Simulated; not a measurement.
# GeSiH3OF2 at 2 levels of theory: results, times and hardware

GeSiH3OF2 has 8 atoms, and is taken here with a charge of +1 and with spin multiplicity 1. A run at the r²SCAN-D4/def2-SVP level (107 basis functions) needed 1.0 s, on 2 threads of an Intel Xeon 6975P-C (Granite Rapids). Every run below took under ten seconds.

Neighbour distances: Ge–O 1.65 Å, Si–F 1.63 to 1.67 Å, Si–H 1.44 Å, O–H 0.96 Å. No bond of normal length joins SiH2F2 and GeHO, which come within 2.48 Å. Single points, run with an electronic-structure code. Hardware for each run: 2 threads of an Intel Xeon 6975P-C (Granite Rapids).

| Method | Basis | Energy (hartree) | HOMO–LUMO gap (eV) | Wall time | Notes |
| --- | --- | --- | --- | --- | --- |
| r²SCAN-D4 | def2-SVP (107 functions) | −2642.33634 | 5.43 | 1.0 s | no search from other starts |
| HF | STO-3G (45 functions) | −2608.88298 | – | 0.18 s |  |

No ratio is drawn from the two times, since the runs differ in settings.

The r²SCAN-D4/def2-SVP run was launched with `dft run input.yaml --threads 2 --pin off --max-ram 4350MiB --events-out events.jsonl --progress --plain --runs-dir runs`.

Each time is the wall time of a single run on a host shared with other jobs, which makes it rough. The program was a development build of December 2026, and later builds may differ in speed. Unless noted, its times include a search for a lower state from other starts. Results belong to these settings; their convergence is not shown here.
